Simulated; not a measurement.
# Timings for Pb2Se3: PBE and PBE0

Pb2Se3 has 5 atoms, and is taken here with a charge of +1 and with spin multiplicity 2. A run at the PBE0-D4/def2-TZVP level (244 basis functions) finished in 28 s, on 4 threads of an Arm Neoverse V1, building on an earlier run. Every run below took under a minute.

Neighbour distances: Pb–Se 2.79 to 2.92 Å, Se–Se 2.38 Å. Single points, run with an electronic-structure code. Settings: def2-TZVP (244 functions); unrestricted; no search from other starts; core potential; started from an earlier run. Each one ran with 4 threads of an Arm Neoverse V1.
- PBE-D4: 12 s; energy −7589.37888 hartree
- PBE0-D4: 28 s; energy −7589.52474 hartree

No ratio is drawn from the two times, because of a start from an earlier run.

The PBE0-D4 run was launched with `dft run in.yaml --threads 4 --pin off --events-out ev --progress --plain --max-ram 4787MiB`.

Times are wall-clock times, each measured once on a shared host, where other jobs can slow it. The program was a development build of December 2026, and later builds may differ in speed. The results hold for the settings shown, and need not be converged.
